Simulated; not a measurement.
# Si3H5Br at 2 levels of theory: results, times and hardware

Si3H5Br (SMILES Br[SiH]1[SiH2][SiH2]1) has 9 atoms, and is taken here as neutral and with spin multiplicity 3, which need not be its ground state. A run at the PBE0/def2-TZVPD level (231 basis functions) took 41 s, on 2 threads of an Arm Neoverse V2. Every run below took under a minute.

Neighbour distances: Si–Br 2.23 Å, Si–Si 2.33 to 2.35 Å, Si–H 1.49 Å. Single point, run with an electronic-structure code. Settings: def2-TZVPD (231 functions); unrestricted. PBE0 took 41 s on 2 threads of an Arm Neoverse V2. Result: energy −3444.89224 hartree.

Another geometry was used too. Neighbour distances: Si–Br 2.30 Å, Si–Si 2.36 to 2.37 Å, Si–H 1.47 Å. Single point, computed with an electronic-structure code. Settings: def2-SVP (111 functions); unrestricted; no search from other starts. r²SCAN-D4 took 4.5 s on 2 threads of an Arm Neoverse V2. Result: energy −3444.85560 hartree.

The PBE0/def2-TZVPD run was launched with `dft run input.yaml --threads 2 --pin off --max-ram 4350MiB --events-out events.jsonl --progress --plain --runs-dir runs`.

Times are wall-clock times, each measured once on a shared host, where other jobs can slow it. The times of the program are those of a development build of December 2026. Unless noted, its times include a search for a lower state from other starts. Results belong to these settings; their convergence is not shown here.
